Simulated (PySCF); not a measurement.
# What CAM-B3LYP and PBE0 cost for C3H10GeS

C3H10GeS (SMILES CSC[CH2][GeH3]) has 15 atoms, and is taken here as neutral and with spin multiplicity 1. An NMR calculation at the PBE0/pcSseg-1 level (166 basis functions) needed 20 s in PySCF, on 1 thread of an Arm Neoverse V2. Every run below took under a minute.

Neighbour distances include: Ge–C 1.98 Å, C–S 1.81 to 1.83 Å, C–C 1.51 Å, Ge–H 1.49 to 1.50 Å. NMR calculation, run with PySCF 2.14.0 (with in-house routines). Settings: pcSseg-1 (166 functions); density fitting; continuum solvent, benzene. CAM-B3LYP took 29 s on 1 thread of an Arm Neoverse V1. Result: mean C shielding 161.5 ppm, mean H shielding 29.39 ppm, HOMO–LUMO gap 9.64 eV.

Neighbour distances include: Ge–C 1.98 Å, C–S 1.81 to 1.83 Å, C–C 1.51 Å, Ge–H 1.49 to 1.50 Å. NMR calculation with field gradients, run with PySCF 2.14.0 (with in-house routines). Settings: pcSseg-1 (166 functions); density fitting. PBE0 took 20 s on 1 thread of an Arm Neoverse V2. Result: mean C shielding 162.8 ppm, mean H shielding 29.33 ppm, HOMO–LUMO gap 7.23 eV.

Each time is the wall time of a single run on a shared host, where other jobs can slow it. The results hold for the settings shown, and need not be converged.
